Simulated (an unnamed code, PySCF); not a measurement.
CH$_{6}$AlF

| atom | x (Å) | y (Å) | z (Å) |
| --- | --- | --- | --- |
| Al | -0.4796 | -0.9950 | 0.1644 |
| F | -1.6598 | 0.3314 | -0.6708 |
| H | -0.2065 | -2.1258 | -0.9083 |
| H | -1.0584 | -1.2996 | 1.6053 |
| H | -0.7380 | 0.7705 | -0.5023 |
| C | 0.7889 | 0.6230 | 0.0620 |
| H | 0.6072 | 1.6395 | -0.3269 |
| H | 1.1028 | 0.7893 | 1.0962 |
| H | 1.6433 | 0.2666 | -0.5197 |

A transition-state structure; geometry: PBE0-D4/def2-TZVP.

Computed with PBE0/def2-SVP (PySCF 2.14).

[The picture that belongs here is missing.]

Figure 1. Electron localisation function on the plane of atoms Al1, C6 and H7. Grey discs cover the atomic cores.

Question: What does the map show?

Answer:
- Atoms in the plane: Al, F, H and C.
- Al–F (1.96 Å): the ELF peaks at about 0.85 in the valence shell of F, 0.5 Å from its nucleus, and is about 0.25 at the midpoint.
- C–Al (2.06 Å): the ELF peaks at about 0.95 between the atoms: a shared but strongly polarised pair.
- F–H (1.03 Å): the ELF climbs to about 0.95 towards the hydrogen, as it does in any bond to H.
- C–H (1.10 Å): the ELF climbs to about 1 towards the hydrogen (an ordinary covalent bond to hydrogen).
- The ELF also peaks beside F2, away from the bonds: lone pairs.

[The picture that belongs here is missing.]

Figure 2. The molecular electrostatic potential painted on the density surface at 0.002 e/bohr³, seen across its widest extent and from behind; red is negative and blue positive. The bare structure is drawn below in the same view.

Question: Describe the electrostatic potential map.

Answer: The most negative region (about −0.7 V) lies over H3 and H4, the most positive (about +2.4 V) over Al1.

Question: How polar is the molecule by this calculation?

Answer: Its dipole moment is 2.02 D.

[The picture that belongs here is missing.]

Figure 3. The HOMO−1 at ±0.1 Å⁻³ᐟ² (blue and red are the two phases), seen at a tilt.

Question: Where does this orbital lie, and at what energy?

Answer: It lies mainly on C6 (40 %), Al1 (20 %), H4 (10 %), H3 (10 %) and F2 (10 %). Its energy is −8.41 eV.

Time and hardware: the r2SCAN0-D4/def2-TZVPP run behind this (9 atoms in its input) needed 3.5 s (wall time) on 2 threads (processor not recorded). The program was a development build of the unnamed code.
